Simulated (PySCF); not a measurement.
# What OPBE and PBE0 cost for C6H8ClF

C6H8ClF (SMILES C=CC(=C)C(Cl)CF) has 16 atoms, and is taken here as neutral and with spin multiplicity 1. An NMR calculation at the PBE0/pcSseg-1 level (183 basis functions) took 26 s in PySCF, on 1 thread of an Arm Neoverse V1. Every run below took under a minute.

Neighbour distances: C–Cl 1.79 Å, C–F 1.37 Å, C–C 1.33 to 1.53 Å, C–H 1.08 to 1.09 Å. NMR calculations, computed with PySCF 2.14.0 (with in-house routines). Settings: pcSseg-1 (183 functions); density fitting. Each one ran with 1 thread of an Arm Neoverse V1.

| Method | Mean C shielding (ppm) | Mean H shielding (ppm) | HOMO–LUMO gap (eV) | Wall time | Notes |
| --- | --- | --- | --- | --- | --- |
| OPBE | 75.8 | 26.10 | 4.04 | 54 s | also fields on a grid |
| PBE0 | 69.8 | 26.17 | 5.93 | 26 s | also field gradients |

No ratio is drawn from the two times, since the runs differ in settings.

Each time is the wall time of a single run on a shared host, where other jobs can slow it. Results belong to these settings; their convergence is not shown here.
